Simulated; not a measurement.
# What PBE and PBE0 cost for Mg2H2O3

Mg2H2O3 has 7 atoms, and is taken here as neutral and with spin multiplicity 3, which need not be its ground state. A run at the PBE0-D4/def2-TZVP level (169 basis functions) needed 4.9 s, on 4 threads of an AMD EPYC 9B14. Every run below took under ten seconds.

Neighbour distances: Mg–Mg 2.33 Å, Mg–O 1.90 to 2.03 Å, O–H 0.96 to 0.97 Å. Single points, run with an electronic-structure code. Settings: def2-TZVP (169 functions); unrestricted; no search from other starts. Hardware for each run: 4 threads of an AMD EPYC 9B14.

| Method | Energy (hartree) | Wall time | Notes |
| --- | --- | --- | --- |
| PBE-D4 | −626.71925 | 1.6 s | started from an earlier run |
| r²SCAN-D4 | −627.04590 | 3.7 s | started from an earlier run |
| PBE0-D4 | −626.74337 | 4.9 s |  |

No ratio to PBE-D4 is drawn for r²SCAN-D4 or PBE0-D4, because of different settings or a start from an earlier run.

The PBE0-D4 run was launched with `dft run in.yaml --threads 4 --pin off --events-out ev --progress --plain --max-ram 3916MiB`.

Each time is the wall time of a single run on a shared host, where other jobs can slow it. The program was a development build of December 2026, and later builds may differ in speed. Results belong to these settings; their convergence is not shown here.
